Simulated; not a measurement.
CORu: results and run times by method

CORu has 3 atoms, and is taken here with a charge of +1 and with spin multiplicity 4, which need not be its ground state. A run at the CCSDT(Q)/def2-SVP level (59 basis functions) finished in 45 s, on one NVIDIA H100 GPU and 2 threads of an AMD EPYC 7R13 (Zen 3). Every run below took under five minutes.

Neighbour distances: Ru–C 2.55 Å, C–O 1.11 Å. Single points, run with an electronic-structure code. Settings: def2-SVP (59 functions); unrestricted; core potential.

Method    Energy (hartree)  Correlation energy (hartree)  Wall time  Hardware                                            Notes
LDA       −206.66450        –                             19 s       1 thread, AMD EPYC 7R13 (Zen 3)
PBE       −207.65606        –                             60 s       1 thread, AMD EPYC 7R13 (Zen 3)
r²SCAN    −207.73774        –                             59 s       1 thread, AMD EPYC 7R13 (Zen 3)
HF        −206.53536        –                             6.0 s      1 thread, AMD EPYC 7R13 (Zen 3)
B3LYP     −207.80206        –                             32 s       1 thread, AMD EPYC 7R13 (Zen 3)
PBE0      −207.63320        –                             31 s       1 thread, AMD EPYC 7R13 (Zen 3)
ωB97M-V   −207.66667        –                             84 s       1 thread, AMD EPYC 7R13 (Zen 3)
B2PLYP    −207.47869        –                             28 s       1 thread, AMD EPYC 7R13 (Zen 3)                     6 frozen orbitals
RPA@PBE   −207.11788        −0.62216                      63 s       1 thread, AMD EPYC 7R13 (Zen 3)                     6 frozen orbitals
CCSD(T)   −206.95670        −0.42134                      2.0 min    1 thread, AMD EPYC 7R13 (Zen 3)                     6 frozen orbitals
CCSDT(Q)  −206.95885        −0.42349                      45 s       1 × NVIDIA H100 + 2 threads, AMD EPYC 7R13 (Zen 3)  6 frozen orbitals

No ratio to PBE is drawn for the higher levels, because of different hardware or searches for a lower state. CCSDT(Q) lies 2.15 millihartree below CCSD(T).

The CCSDT(Q) run was launched with:
    dft run in.yaml --threads 2 --pin off --events-out ev --progress --plain --max-ram 24576MiB --backend cuda --devices 0, --max-vram 18GiB

Each time is the wall time of a single run on a host shared with other jobs, which makes it rough. Other jobs may have used the GPU too. The program was a development build of December 2026, and later builds may differ in speed. Unless noted, its times include a search for a lower state from other starts. The results hold for the settings shown, and need not be converged.
